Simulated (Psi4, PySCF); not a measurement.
How long does CCSD take for BPNH5?

BPNH5 (SMILES NBP) has 8 atoms, and is taken here as neutral and with spin multiplicity 1. A run at the CCSD/def2-SVPD level (104 basis functions) took 34 s in Psi4, on 1 thread of an Intel Xeon Platinum 8259CL (Cascade Lake).

Neighbour distances include: B–P 1.91 Å, B–N 1.38 Å, P–H 1.38 to 1.39 Å, N–H 1.01 Å. Single points, computed with Psi4 1.11. Settings: def2-SVPD (104 functions).

Method      Energy (hartree)  Correlation energy (hartree)  Wall time  Hardware                                             Notes
DSD-PBEP86  −423.35387        –                             21 s       1 thread, AMD EPYC 7B13 (Zen 3)                      7 frozen orbitals; density fitting for correlation
MP3         −423.10129        −0.43944                      17 s       1 thread, AMD EPYC 7B13 (Zen 3)                      7 frozen orbitals
CCSD        −423.10733        −0.44548                      34 s       1 thread, Intel Xeon Platinum 8259CL (Cascade Lake)  7 frozen orbitals

No ratio to DSD-PBEP86 is drawn for MP3 or CCSD, since the runs differ in hardware or settings.

Another geometry was used too. Neighbour distances include: B–P 1.94 Å, B–N 1.37 Å, P–H 1.39 Å, N–H 1.01 Å. TDDFT calculations with polarisability, run with PySCF 2.14.0 (with in-house routines). Settings: def2-SVPD (104 functions); density fitting.

Method  Lowest singlet excitation (eV)  HOMO–LUMO gap (eV)  Notes
LDA     4.47                            4.38                1 singlet and 2 triplets
PBE0    5.07                            6.65                6 singlets and 2 triplets; also fields on a grid

The CCSD run was launched with:
    python run.py

Each time is the wall time of a single run on a host shared with other jobs, which makes it rough. The results hold for the settings shown, and need not be converged.
